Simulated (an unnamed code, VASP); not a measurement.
# The cost of calculations on YbS

The system is a crystal of composition YbS. A run at the B3LYP level (2 atoms, 4×4×4 k mesh) needed 41 min in VASP, with 1 MPI rank on an AMD EPYC (Zen 5).

Starting cell: 2 atoms, space group Fm-3m, edges of 4.014 Å, angles of 60°, 22.87 Å³ per atom. Relaxations of cell and atoms, run with the unnamed code.

| Method | Basis | k mesh | Relaxed volume (Å³/atom) | Gap (eV) | Hardware | Notes |
| --- | --- | --- | --- | --- | --- | --- |
| PBE | PAW, 420 eV | 12×12×12 | 21.74 | none | 4 threads, Arm Neoverse V2 | no spin polarisation |
| PBEsol | PAW, 420 eV | 12×12×12 | 20.41 | none | 4 threads, Arm Neoverse V2 | no spin polarisation |
| r²SCAN | PAW, 500 eV | 8×8×8 | 21.48 | none | 2 threads, Arm Neoverse V2 | spin-polarised; also fields on a grid |
| PBEsol0 | PAW, 420 eV | 4×4×4 | 22.45 | 1.50 | 2 threads, Arm Neoverse V1 | spin-polarised; also fields on a grid |

No ratio to PBE is drawn for r²SCAN or PBEsol0, since the runs differ in hardware and settings.

The cell is the same as at the start above. Single points, computed with VASP 6.6.1. Settings: plane waves to 520 eV with PAW (S, Yb).

| Method | k mesh | Gap (eV) | Pressure (GPa) | Wall time | Hardware | Notes |
| --- | --- | --- | --- | --- | --- | --- |
| PBE | 8×8×8 | none | −3.1 | 61 s | 1 MPI rank, Intel Xeon 6975P-C (Granite Rapids) | spin-polarised; also populations |
| r²SCAN | 8×8×8 | none | −4.3 | 5.2 min | 1 MPI rank, AMD EPYC 7R13 (Zen 3) | no spin polarisation |
| HF | 4×4×4 | 9.15 | 11.4 | 39 min | 1 MPI rank, Intel Xeon | spin-polarised; also populations |
| B3LYP | 4×4×4 | 1.21 | 2.6 | 41 min | 1 MPI rank, AMD EPYC (Zen 5) | spin-polarised; also populations |
| HSE06 | 5×5×5 | 0.97 | −0.6 | 34 min | 1 × NVIDIA H100 + 1 MPI rank, AMD EPYC 7R13 (Zen 3) | no spin polarisation; also fields on a grid |

No ratio to PBE is drawn for r²SCAN, B3LYP or HSE06, since the runs differ in hardware and settings. The times of r²SCAN, HF, B3LYP and HSE06 include a first step with PBE, which took 51 s, 28 s, 25 s and 45 s.

Each step of the B3LYP run was launched with `mpirun -np 1 vasp_std > vasp.out`.

Each time is the wall time of a single run on a shared host, where other jobs can slow it. Other jobs may have used the GPU too. The unnamed code was a development build of December 2026. Gaps are read on the k mesh, which can miss the band edges. Some runs may not have reached the lowest state. Results belong to these settings; their convergence is not shown here.
